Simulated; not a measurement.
# Timings for C3H7FO3Se: r²SCAN, CCSD(T) and more

C3H7FO3Se (SMILES CC[Se](=O)(=O)OCF) has 15 atoms, and is taken here as neutral and with spin multiplicity 1. A run at the CCSD(T)/def2-SVP level (165 basis functions) needed 2.2 min, on 4 threads of an Arm Neoverse V1. Every run below took under five minutes.

Neighbour distances include: Se–O 1.59 to 1.80 Å, C–Se 1.93 Å, C–F 1.37 Å, C–O 1.38 Å. Single points, computed with an electronic-structure code. Hardware for each run: 4 threads of an Arm Neoverse V1.

| Method | Basis | Energy (hartree) | Correlation energy (hartree) | HOMO–LUMO gap (eV) | Dipole (D) | Wall time | Notes |
| --- | --- | --- | --- | --- | --- | --- | --- |
| PBE0 | def2-SVPD (249 functions) | −2844.13885 | – | 8.17 | 3.65 | 14 s | also forces |
| MP2 | def2-TZVPP (363 functions) | −2843.39203 | −1.77879 | – | – | 17 s | 16 frozen orbitals |
| CCSD(T) | def2-SVP (165 functions) | −2842.24616 | −1.50301 | – | – | 2.2 min | 16 frozen orbitals |

No ratio to PBE0/def2-SVPD is drawn for MP2/def2-TZVPP or CCSD(T)/def2-SVP, since the runs differ in settings.

Another geometry was used too. Neighbour distances include: Se–O 1.56 to 1.82 Å, C–Se 1.94 Å, C–F 1.37 Å, C–O 1.36 Å. Single point, run with an electronic-structure code. Settings: def2-SVP (165 functions); no search from other starts. r²SCAN-D4 took 3.3 s on 4 threads of an Arm Neoverse V1. Result: energy −2844.62207 hartree.

The CCSD(T)/def2-SVP run was launched with `dft run input.yaml --threads 4 --pin off --max-ram 7830MiB --events-out events.jsonl --progress --plain --runs-dir runs`.

Each time is the wall time of a single run on a shared host, where other jobs can slow it. The program was a development build of December 2026, and later builds may differ in speed. Unless noted, its times include a search for a lower state from other starts. Results belong to these settings; their convergence is not shown here.
